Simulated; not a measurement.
# Timings for CH4AlBSn: PBE0, CCSD(T) and more

CH4AlBSn has 8 atoms, and is taken here as neutral and with spin multiplicity 1. A run at the CCSD(T)/def2-SVP level (92 basis functions) finished in 29 s, on 1 thread of an AMD EPYC (Zen 3). Every run below took under a minute.

Neighbour distances include: Al–Sn 2.62 Å, Sn–C 2.22 Å, Al–C 2.09 Å, Al–B 2.20 Å. Single points, computed with an electronic-structure code. Settings: core potential. Each run used 1 thread of an AMD EPYC (Zen 3).

| Method | Basis | Energy (hartree) | Correlation energy (hartree) | HOMO–LUMO gap (eV) | Dipole (D) | Wall time | Notes |
| --- | --- | --- | --- | --- | --- | --- | --- |
| PBE0 | def2-TZVPD (209 functions) | −521.90016 | – | 2.99 | 1.13 | 32 s | also forces |
| MP2 | def2-TZVPP (210 functions) | −520.80371 | −0.66623 | – | – | 29 s | 11 frozen orbitals |
| CCSD(T) | def2-SVP (92 functions) | −520.42326 | −0.44733 | – | – | 29 s | 11 frozen orbitals |

No ratio to PBE0/def2-TZVPD is drawn for MP2/def2-TZVPP or CCSD(T)/def2-SVP, since the runs differ in settings.

The CCSD(T)/def2-SVP run was launched with `dft run input.yaml --threads 1 --pin off --max-ram 2610MiB --events-out events.jsonl --progress --plain --runs-dir runs`.

Times are wall-clock times, each measured once on a shared host, where other jobs can slow it. The times of the program are those of a development build of December 2026. Unless noted, its times include a search for a lower state from other starts. Results belong to these settings; their convergence is not shown here.
